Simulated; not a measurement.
# C2H5BSn at 11 levels of theory: results, times and hardware

C2H5BSn (SMILES [BH2][SnH2][C]#C) has 9 atoms, and is taken here as neutral and with spin multiplicity 1. A run at the CCSD(T)/def2-TZVPP level (213 basis functions) finished in 2.0 min, on 2 threads of an Arm Neoverse V2. Every run below took under five minutes.

Neighbour distances include: Sn–C 2.09 Å, B–Sn 2.24 Å, C–C 1.21 Å, Sn–H 1.71 Å. Single points, run with an electronic-structure code. Settings: core potential. Each run used 2 threads of an Arm Neoverse V2.

| Method | Basis | Energy (hartree) | Correlation energy (hartree) | HOMO–LUMO gap (eV) | Dipole (D) | Wall time | Notes |
| --- | --- | --- | --- | --- | --- | --- | --- |
| LDA | def2-TZVPP (213 functions) | −316.88349 | – | 2.72 | – | 1.3 s |  |
| BLYP-D4 | def2-TZVPP (213 functions) | −318.18361 | – | 2.84 | – | 2.7 s |  |
| B97M-V | def2-TZVPP (213 functions) | −318.29044 | – | 3.32 | – | 11 s |  |
| r²SCAN-D4 | def2-TZVPP (213 functions) | −318.28406 | – | 3.41 | 1.05 | 4.8 s | also forces |
| HSE06-D4 | def2-TZVPP (213 functions) | −318.13398 | – | 4.21 | – | 3.2 s |  |
| PBE0-D4 | def2-TZVPP (213 functions) | −318.14303 | – | 4.99 | – | 3.0 s |  |
| r²SCAN0-D4 | def2-TZVPP (213 functions) | −318.24661 | – | 5.33 | – | 4.8 s |  |
| PBE-QIDH | def2-TZVPP (213 functions) | −317.92697 | – | – | – | 6.5 s | 7 frozen orbitals |
| MP2 | def2-QZVPP (403 functions) | −317.57753 | −0.96693 | – | – | 18 s | 7 frozen orbitals |
| RPA@PBE | def2-TZVPP (213 functions) | −317.72684 | −1.16958 | – | – | 8.0 s | 7 frozen orbitals |
| CCSD(T) | def2-TZVPP (213 functions) | −317.39380 | −0.78922 | – | – | 2.0 min | 7 frozen orbitals |

With matching settings and hardware, PBE-QIDH/def2-TZVPP took about 5.0 times as long as LDA/def2-TZVPP, RPA@PBE/def2-TZVPP about 6.2 times and CCSD(T)/def2-TZVPP about 91 times. No ratio to LDA/def2-TZVPP is drawn for r²SCAN-D4/def2-TZVPP or MP2/def2-QZVPP, since the runs differ in settings.

The CCSD(T)/def2-TZVPP run was launched with `dft run in.yaml --threads 2 --pin off --events-out ev --progress --plain --max-ram 4352MiB`.

Times are wall-clock times, each measured once on a host shared with other jobs, which makes it rough. The times of the program are those of a development build of December 2026. Unless noted, its times include a search for a lower state from other starts. The results hold for the settings shown, and need not be converged.
